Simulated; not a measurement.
# What PBE and HSE06 cost for W17CuSe36

The system is a supercell of composition W17CuSe36 with a charge of −2 per cell. A run at the HSE06 level (54 atoms, 1×1×1 shifted k mesh) needed 2.9 min, on one NVIDIA H100 GPU and 2 threads of an AMD EPYC 7R13 (Zen 3), building on an earlier run. Every run below took under five minutes.

Cell: 54 atoms, edges of 9.750, 9.750 and 12.826 Å, angles of 90°, 90° and 120°, 19.55 Å³ per atom. Single points with forces, run with an electronic-structure code. Settings: spin-polarised; total moment held. Each run used one NVIDIA H100 GPU and 2 threads of an AMD EPYC 7R13 (Zen 3).

| Method | Basis | k mesh | Gap (eV) | Largest force (eV/Å) | Net moment (μB) | Wall time | Notes |
| --- | --- | --- | --- | --- | --- | --- | --- |
| PBE | PAW (an earlier set), 420 eV | 1×1×1 | 0.09 | 0.815 | 1.00 | 15 s | started from an earlier run |
| r²SCAN | PAW (an earlier set), 500 eV | 1×1×1 shifted | 0.26 | 0.484 | 1.00 | 16 s |  |
| HSE06 | PAW (an earlier set), 420 eV | 1×1×1 shifted | – | 0.699 | – | 2.9 min | started from an earlier run; also populations, field gradients and analysis of states |

No ratio to PBE is drawn for r²SCAN or HSE06, since the runs differ in settings. At one k point in this cell, the results of HSE06 may be off.

Times are wall-clock times, each measured once on a shared host, where other jobs can slow it. Other jobs may have used the GPU too. The times of the program are those of a development build of December 2026. With spin, its times can include a search for a lower state. Gaps lie between the cell's highest filled and lowest empty level on the k mesh. The 1×1×1 mesh is coarse, and a denser one would cost more. The results hold for the settings shown, and need not be converged.
